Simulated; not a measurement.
# Timings for C2HFSe: r²SCAN and PBE0

C2HFSe (SMILES FC=C=[Se]) has 5 atoms, and is taken here as neutral and with spin multiplicity 3, which need not be its ground state. A run at the PBE0/def2-TZVPD level (180 basis functions) took 6.9 s, on 1 thread of an Intel Xeon 6975P-C (Granite Rapids). Every run below took under ten seconds.

Neighbour distances: C–Se 1.69 Å, C–F 1.33 Å, C–C 1.32 Å, C–H 1.09 Å. Single point, run with an electronic-structure code. Settings: def2-TZVPD (180 functions); unrestricted. PBE0 took 6.9 s on 1 thread of an Intel Xeon 6975P-C (Granite Rapids). Result: energy −2577.68700 hartree.

Another geometry was used too. Neighbour distances: C–Se 1.69 Å, C–F 1.35 Å, C–C 1.30 Å, C–H 1.08 Å. Single point, run with an electronic-structure code. Settings: def2-SVP (79 functions); unrestricted; no search from other starts. r²SCAN-D4 took 1.7 s on 1 thread of an Intel Xeon 6975P-C (Granite Rapids). Result: energy −2577.56536 hartree.

The PBE0/def2-TZVPD run was launched with `dft run input.yaml --threads 1 --pin off --max-ram 2610MiB --events-out events.jsonl --progress --plain --runs-dir runs`.

Times are wall-clock times, each measured once on a host shared with other jobs, which makes it rough. The program was a development build of December 2026, and later builds may differ in speed. Unless noted, its times include a search for a lower state from other starts. The results hold for the settings shown, and need not be converged.
